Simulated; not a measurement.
# What r²SCAN and CCSD(T) cost for SiNH5Se

SiNH5Se (SMILES N[Se][SiH3]) has 8 atoms, and is taken here as neutral and with spin multiplicity 1. A run at the CCSD(T)/def2-TZVP level (146 basis functions) finished in 50 s, on 1 thread of an Arm Neoverse V1.

Neighbour distances: Si–Se 2.30 Å, N–Se 1.92 Å, Si–H 1.49 Å, N–H 1.02 Å. Single points, run with an electronic-structure code. Each one ran with 1 thread of an Arm Neoverse V1.

| Method | Basis | Energy (hartree) | Correlation energy (hartree) | HOMO–LUMO gap (eV) | Dipole (D) | Wall time | Notes |
| --- | --- | --- | --- | --- | --- | --- | --- |
| PBE0 | def2-TZVPD (182 functions) | −2748.36458 | – | 5.74 | 0.97 | 10 s | also forces |
| CCSD(T) | def2-TZVP (146 functions) | −2746.83128 | −0.66342 | – | – | 50 s | 15 frozen orbitals |

No cost ratio is given, since the runs differ in settings.

Another geometry was used too. Neighbour distances: Si–Se 2.28 Å, N–Se 1.87 Å, Si–H 1.45 to 1.46 Å, N–H 1.02 Å. Single point, computed with an electronic-structure code. Settings: def2-SVP (89 functions); no search from other starts. r²SCAN-D4 took 2.5 s on 1 thread of an Arm Neoverse V1. Result: energy −2748.30219 hartree.

The CCSD(T)/def2-TZVP run was launched with `dft run input.yaml --threads 1 --pin off --max-ram 2610MiB --events-out events.jsonl --progress --plain --runs-dir runs`.

Each time is the wall time of a single run on a shared host, where other jobs can slow it. The times of the program are those of a development build of December 2026. Unless noted, its times include a search for a lower state from other starts. Results belong to these settings; their convergence is not shown here.
